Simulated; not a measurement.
# Ge3NH9: results and run times by method

Ge3NH9 has 13 atoms, and is taken here as neutral and with spin multiplicity 1. A run at the CCSD(T)/def2-TZVPP level (301 basis functions) needed 4.9 s, on one NVIDIA H100 GPU and 11 threads of an AMD EPYC 7R13 (Zen 3). Every run below took under a minute.

Neighbour distances: Ge–Ge 2.43 to 2.44 Å, Ge–N 1.85 Å, Ge–H 1.54 Å, N–H 1.01 Å. Single points, computed with an electronic-structure code.

| Method | Basis | Energy (hartree) | Correlation energy (hartree) | HOMO–LUMO gap (eV) | Wall time | Hardware | Notes |
| --- | --- | --- | --- | --- | --- | --- | --- |
| BLYP-D4 | def2-TZVPP (301 functions) | −6291.36506 | – | – | 1.3 s | 11 threads, AMD EPYC 7R13 (Zen 3) |  |
| PBE-D4 | def2-TZVPP (301 functions) | −6290.19731 | – | – | 1.4 s | 11 threads, AMD EPYC 7R13 (Zen 3) |  |
| B97M-V | def2-TZVPP (301 functions) | −6290.04897 | – | – | 4.4 s | 11 threads, AMD EPYC 7R13 (Zen 3) |  |
| r²SCAN-D4 | def2-TZVPP (301 functions) | −6291.16116 | – | – | 2.3 s | 11 threads, AMD EPYC 7R13 (Zen 3) |  |
| B3LYP-D4 | def2-TZVPP (301 functions) | −6291.38466 | – | – | 2.1 s | 11 threads, AMD EPYC 7R13 (Zen 3) |  |
| PBE0-D4 | def2-TZVPP (301 functions) | −6290.37204 | – | 6.69 | 2.6 s | 11 threads, AMD EPYC 7R13 (Zen 3) |  |
| ωB97M-V | def2-TZVPP (301 functions) | −6290.81844 | – | – | 4.8 s | 11 threads, AMD EPYC 7R13 (Zen 3) |  |
| PBE-QIDH | def2-TZVPP (301 functions) | −6289.37586 | – | – | 4.0 s | 11 threads, AMD EPYC 7R13 (Zen 3) | 28 frozen orbitals |
| MP2 | def2-QZVPP (594 functions) | −6287.77711 | −1.81667 | – | 3.2 s | 1 × NVIDIA H100 + 11 threads, AMD EPYC 7R13 (Zen 3) | 28 frozen orbitals |
| RPA@PBE | def2-TZVPP (301 functions) | −6287.37164 | −1.63616 | – | 3.2 s | 11 threads, AMD EPYC 7R13 (Zen 3) | 28 frozen orbitals |
| CCSD(T) | def2-TZVPP (301 functions) | −6286.91668 | −1.08529 | – | 4.9 s | 1 × NVIDIA H100 + 11 threads, AMD EPYC 7R13 (Zen 3) | 28 frozen orbitals |

At the same numerical settings on the same kind of machine, ωB97M-V/def2-TZVPP took about 1.1 times as long as B97M-V/def2-TZVPP, PBE-QIDH/def2-TZVPP about as long and RPA@PBE/def2-TZVPP about 0.74 times. A ratio under one can come from fewer iterations or a quieter host. No ratio to B97M-V/def2-TZVPP is drawn for B3LYP-D4/def2-TZVPP, MP2/def2-QZVPP or CCSD(T)/def2-TZVPP, because of different hardware or settings or possibly different loads on the hosts.

Neighbour distances at the start: Ge–Ge 2.43 Å, Ge–N 1.90 Å, Ge–H 1.53 to 1.55 Å, N–H 1.01 Å. Geometry optimisation, run with an electronic-structure code. Settings: def2-TZVP (229 functions). PBE0-D4 took 16 s on one NVIDIA H100 GPU and 11 threads of an AMD EPYC 7R13 (Zen 3). Result: energy −6290.36871 hartree, dipole 0.92 D.

The CCSD(T)/def2-TZVPP run was launched with `dft run in.yaml --threads 11 --pin off --events-out ev --progress --plain --max-ram 120832MiB --backend cuda --devices 0, --max-vram 75GiB`.

Times are wall-clock times, each measured once on a shared host, where other jobs can slow it. The program was a development build of December 2026, and later builds may differ in speed. Unless noted, its times include a search for a lower state from other starts. The results hold for the settings shown, and need not be converged.
